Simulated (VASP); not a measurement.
What PBE and r²SCAN cost for BeZn2Se3

The system is a crystal of composition BeZn2Se3. A run at the r²SCAN level (12 atoms, 4×4×4 k mesh) needed 3.4 min in VASP, with 4 MPI ranks on an Intel Xeon 6975P-C (Granite Rapids).

Cell: 12 atoms, space group Cmc2_1, edges of 6.783, 6.783 and 6.427 Å, angles of 90°, 90° and 60°, 21.34 Å³ per atom. Single points with forces and stress, run with VASP 6.6.1. Settings: plane waves to 520 eV with PAW (Be, Se, Zn); a 4×4×4 k mesh; no spin polarisation.

Method  Gap (eV)  Pressure (GPa)  Largest force (eV/Å)  Wall time  Hardware                                          Notes
PBE     1.97      0.0             0.005                 14 min     2 MPI ranks, AMD EPYC 7R13 (Zen 3)                also bands on a path
r²SCAN  2.56      −1.8            0.165                 3.4 min    4 MPI ranks, Intel Xeon 6975P-C (Granite Rapids)

No cost ratio is given, since the runs differ in hardware and settings. From PBE to r²SCAN the gap goes from 1.97 to 2.56 eV.

The r²SCAN run was launched with:
    mpirun -np 4 vasp_std > vasp.out

Times are wall-clock times, each measured once on a host shared with other jobs, which makes it rough. Gaps are read on the k mesh, which can miss the band edges. The results hold for the settings shown, and need not be converged.
